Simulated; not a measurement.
# Timings for C3H4BBrN2: r²SCAN, CCSD(T) and more

C3H4BBrN2 (SMILES Bc1nc(Br)c[nH]1) has 11 atoms, and is taken here as neutral and with spin multiplicity 1. A run at the CCSD(T)/def2-SVP level (136 basis functions) finished in 56 s, on 2 threads of an Arm Neoverse V2.

Neighbour distances include: C–Br 1.89 Å, C–N 1.33 to 1.39 Å, C–C 1.40 Å, B–C 1.52 Å. Single points, run with an electronic-structure code. Each run used 2 threads of an Arm Neoverse V2.

| Method | Basis | Energy (hartree) | Correlation energy (hartree) | Wall time | Notes |
| --- | --- | --- | --- | --- | --- |
| MP2 | def2-TZVPP (290 functions) | −2823.24563 | −1.24959 | 17 s | 15 frozen orbitals |
| CCSD(T) | def2-SVP (136 functions) | −2822.49740 | −1.09722 | 56 s | 15 frozen orbitals |

No cost ratio is given, since the runs differ in settings.

Another geometry was used too. Neighbour distances include: C–Br 1.87 Å, C–N 1.33 to 1.38 Å, C–C 1.38 Å, B–C 1.53 Å. Single point, computed with an electronic-structure code. Settings: def2-SVP (136 functions); no search from other starts. r²SCAN-D4 took 3.9 s on 2 threads of an Arm Neoverse V2. Result: energy −2824.56883 hartree, HOMO–LUMO gap 3.43 eV.

The CCSD(T)/def2-SVP run was launched with `dft run input.yaml --threads 2 --pin off --max-ram 5220MiB --events-out events.jsonl --progress --plain --runs-dir runs`.

Each time is the wall time of a single run on a shared host, where other jobs can slow it. The times of the program are those of a development build of December 2026. Unless noted, its times include a search for a lower state from other starts. Results belong to these settings; their convergence is not shown here.
